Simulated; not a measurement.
# The cost of calculations on Ga2HO

Ga2HO has 4 atoms, and is taken here as neutral and with spin multiplicity 6, which need not be its ground state. A run at the CCSDT(Q)/cc-pVTZ level (130 basis functions) needed 75 s, on one NVIDIA H100 GPU and 2 threads of an AMD EPYC 7R13 (Zen 3). Every run below took under five minutes.

Neighbour distances: Ga–Ga 2.28 Å, Ga–O 1.78 Å, O–H 0.96 Å. Single points, run with an electronic-structure code.

| Method | Basis | Energy (hartree) | Correlation energy (hartree) | Dipole (D) | Wall time | Hardware | Notes |
| --- | --- | --- | --- | --- | --- | --- | --- |
| PBE | cc-pVTZ (130 functions) | −3924.68188 | – | – | 7.5 s | 1 × NVIDIA H100 + 2 threads, AMD EPYC 7R13 (Zen 3) | unrestricted |
| r²SCAN | cc-pVTZ (130 functions) | −3925.29211 | – | 1.90 | 14 s | 1 × NVIDIA H100 + 2 threads, AMD EPYC 7R13 (Zen 3) | unrestricted; also forces |
| HF | cc-pVTZ (130 functions) | −3921.82701 | – | – | 33 s | 1 thread, AMD EPYC 7R13 (Zen 3) | unrestricted |
| B3LYP | cc-pVTZ (130 functions) | −3925.43579 | – | – | 6.0 s | 1 × NVIDIA H100 + 2 threads, AMD EPYC 7R13 (Zen 3) | unrestricted |
| BHLYP | cc-pVTZ (130 functions) | −3925.25688 | – | – | 6.5 s | 1 × NVIDIA H100 + 2 threads, AMD EPYC 7R13 (Zen 3) | unrestricted |
| PBE0 | cc-pVTZ (130 functions) | −3924.76218 | – | 2.16 | 8.5 s | 1 × NVIDIA H100 + 2 threads, AMD EPYC 7R13 (Zen 3) | unrestricted; also forces |
| B2PLYP | cc-pVTZ (130 functions) | −3924.46185 | – | – | 5.5 s | 1 × NVIDIA H100 + 2 threads, AMD EPYC 7R13 (Zen 3) | 29 frozen orbitals; unrestricted |
| MP2 | 6-31G (69 functions) | −3921.51296 | −0.46981 | – | 3.7 s | 1 thread, Arm Neoverse V2 | 19 frozen orbitals; unrestricted; no search from other starts; density fitting; also forces |
| RPA@PBE | cc-pVTZ (130 functions) | −3922.30899 | −0.57452 | – | 4.0 s | 1 × NVIDIA H100 + 2 threads, AMD EPYC 7R13 (Zen 3) | 29 frozen orbitals; unrestricted |
| SC-NEVPT2(13,11) | cc-pVDZ (73 functions) | −3921.85672 | – | – | 45 s | 1 thread, Arm Neoverse V2 | frozen core; restricted open-shell |
| CCSD(T) | cc-pVTZ (130 functions) | −3922.14978 | −0.33130 | – | 30 s | 1 × NVIDIA H100 + 2 threads, AMD EPYC 7R13 (Zen 3) | 29 frozen orbitals; restricted open-shell; also forces |
| CCSDT(Q) | cc-pVTZ (130 functions) | −3922.15304 | −0.32603 | – | 75 s | 1 × NVIDIA H100 + 2 threads, AMD EPYC 7R13 (Zen 3) | 29 frozen orbitals; unrestricted |

No ratio to PBE/cc-pVTZ is drawn for the higher levels, because of different hardware or settings or searches for a lower state. The T1 diagnostic reaches 0.053, so coupled cluster is less dependable here than usual.

The CCSDT(Q)/cc-pVTZ run was launched with `dft run in.yaml --threads 2 --pin off --events-out ev --progress --plain --max-ram 24576MiB --backend cuda --devices 0, --max-vram 18GiB`.

Each time is the wall time of a single run on a host shared with other jobs, which makes it rough. Other jobs may have used the GPU too. The program was a development build of December 2026, and later builds may differ in speed. Unless noted, its times include a search for a lower state from other starts. Results belong to these settings; their convergence is not shown here.
